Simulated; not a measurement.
# The cost of calculations on CH5ClO2Si2

CH5ClO2Si2 has 11 atoms, and is taken here as neutral and with spin multiplicity 1. A run at the CCSD(T)/def2-TZVPP level (289 basis functions) took 6.2 min, on 4 threads of an Arm Neoverse V1. Every run below took under ten minutes.

Neighbour distances include: Si–Cl 2.05 Å, Si–Si 2.77 Å, Si–O 1.64 to 1.66 Å, Si–C 1.90 Å. Single points, computed with an electronic-structure code. Hardware for each run: 4 threads of an Arm Neoverse V1.

| Method | Basis | Energy (hartree) | Correlation energy (hartree) | HOMO–LUMO gap (eV) | Dipole (D) | Wall time | Notes |
| --- | --- | --- | --- | --- | --- | --- | --- |
| PBE-D4 | def2-TZVPP (289 functions) | −1230.34735 | – | 6.05 | 1.23 | 3.7 s | also forces |
| r²SCAN-D4 | def2-TZVPP (289 functions) | −1230.86998 | – | 6.72 | 1.27 | 7.5 s | also forces |
| PBE0-D4 | def2-TZVPP (289 functions) | −1230.44866 | – | 8.41 | – | 5.5 s |  |
| ωB97M-V | def2-TZVPP (289 functions) | −1230.92458 | – | 12.44 | 1.28 | 20 s | also forces |
| ωB97X-V | def2-TZVPP (289 functions) | −1230.82600 | – | 12.87 | – | 13 s |  |
| B2PLYP | def2-TZVPP (289 functions) | −1230.54507 | – | – | – | 9.0 s | 18 frozen orbitals |
| MP2 | def2-QZVPP (531 functions) | −1229.36213 | −1.13899 | – | – | 47 s | 18 frozen orbitals |
| CCSD(T) | def2-TZVPP (289 functions) | −1229.32477 | −1.14253 | – | – | 6.2 min | 18 frozen orbitals |

With matching settings and hardware, r²SCAN-D4/def2-TZVPP took about 2.0 times as long as PBE-D4/def2-TZVPP, and ωB97M-V/def2-TZVPP about 5.3 times. No ratio to PBE-D4/def2-TZVPP is drawn for the other higher levels, since the runs differ in settings.

The CCSD(T)/def2-TZVPP run was launched with `dft run in.yaml --threads 4 --pin off --events-out ev --progress --plain --max-ram 10444MiB`.

Times are wall-clock times, each measured once on a shared host, where other jobs can slow it. The program was a development build of December 2026, and later builds may differ in speed. Unless noted, its times include a search for a lower state from other starts. The results hold for the settings shown, and need not be converged.
